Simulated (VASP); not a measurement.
# Timings for CrSi2: PBE, r²SCAN and more

The system is a crystal of composition CrSi2. A relaxation of cell and atoms at the r²SCAN level (9 atoms, 9×9×4 k mesh) finished in 27 min in VASP, with 2 MPI ranks on an Intel Xeon Platinum 8488C (Sapphire Rapids).

Starting cell: 9 atoms, space group P6_222, edges of 4.422, 4.422 and 6.351 Å, angles of 90°, 90° and 120°, 11.95 Å³ per atom. Relaxations of cell and atoms, computed with VASP 6.6.1. Settings: plane waves to 600 eV with PAW (Cr_pv, Si); a 9×9×4 k mesh; no spin polarisation. Each one ran with 2 MPI ranks on an Intel Xeon Platinum 8488C (Sapphire Rapids).
- LDA: 4.2 min; relaxed volume 11.34 Å³/atom, gap 0.39 eV
- PBE: 3.2 min; relaxed volume 11.88 Å³/atom, gap 0.42 eV
- r²SCAN: 27 min; relaxed volume 11.57 Å³/atom, gap 0.64 eV

No ratio to PBE is drawn for r²SCAN, because of possibly different numbers of steps. The cell relaxes to 11.57 Å³ per atom with r²SCAN, against 11.88 with PBE. A busy host probably lengthened the runs of LDA and PBE.

The r²SCAN run was launched with `mpirun -np 2 vasp_std > vasp.out`.

Times are wall-clock times, each measured once on a host shared with other jobs, which makes it rough. Gaps are read on the k mesh, which can miss the band edges. The results hold for the settings shown, and need not be converged.
